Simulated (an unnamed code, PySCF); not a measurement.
The cost of calculations on C4H9

C4H9 (SMILES C[CH]CC) has 13 atoms, and is taken here as neutral and with spin multiplicity 2. A run at the CCSD(T)/def2-TZVPP level (250 basis functions) took 24 min in the unnamed code, on 4 threads of an Arm Neoverse V1.

Neighbour distances: C–C 1.48 to 1.52 Å, C–H 1.09 to 1.10 Å. Single points, run with the unnamed code. Settings: unrestricted. Hardware for each run: 4 threads of an Arm Neoverse V1.

Method     Basis                       Energy (hartree)  Correlation energy (hartree)  Dipole (D)  Wall time  Notes
BLYP-D4    def2-TZVPP (250 functions)  −157.76333        –                             –           3.0 s
revPBE-D4  def2-TZVPP (250 functions)  −157.82233        –                             –           2.9 s
B97M-V     def2-TZVPP (250 functions)  −157.84991        –                             –           12 s
r²SCAN-D4  def2-TZVPP (250 functions)  −157.74802        –                             0.23        6.5 s      also forces
HSE06-D4   def2-TZVPP (250 functions)  −157.64249        –                             –           6.0 s
LC-ωPBE    def2-TZVPP (250 functions)  −157.75198        –                             –           3.6 s
PBE0-D4    def2-TZVPP (250 functions)  −157.65348        –                             –           4.7 s
PBE-QIDH   def2-TZVPP (250 functions)  −157.62447        –                             –           7.5 s      4 frozen orbitals
MP2        def2-QZVPP (498 functions)  −157.45808        −0.71972                      –           29 s       4 frozen orbitals
RPA@PBE    def2-TZVPP (250 functions)  −157.86727        −1.17492                      –           7.0 s      4 frozen orbitals
CCSD(T)    def2-TZVPP (250 functions)  −157.48784        −0.75703                      –           24 min     4 frozen orbitals

No ratio to BLYP-D4/def2-TZVPP is drawn for the higher levels, because of different settings or searches for a lower state.

Another geometry was used too. Neighbour distances: C–C 1.48 to 1.53 Å, C–H 1.08 to 1.10 Å. Single points, run with PySCF 2.14.0. Settings: def2-SVP (101 functions); unrestricted. Each run used 1 thread of an Arm Neoverse V2.

Method  Energy (hartree)  Dipole (D)  Notes
PBE     −157.43612        0.25
r²SCAN  −157.56779        0.22
PBE0    −157.47599        0.23
B2PLYP  −157.47181        –           4 frozen orbitals

The CCSD(T)/def2-TZVPP run was launched with:
    dft run in.yaml --threads 4 --pin off --events-out ev --progress --plain --max-ram 10444MiB

Each time is the wall time of a single run on a host shared with other jobs, which makes it rough. The unnamed code was a development build of December 2026, and later builds may differ in speed. Unless noted, its times include a search for a lower state from other starts. The results hold for the settings shown, and need not be converged.
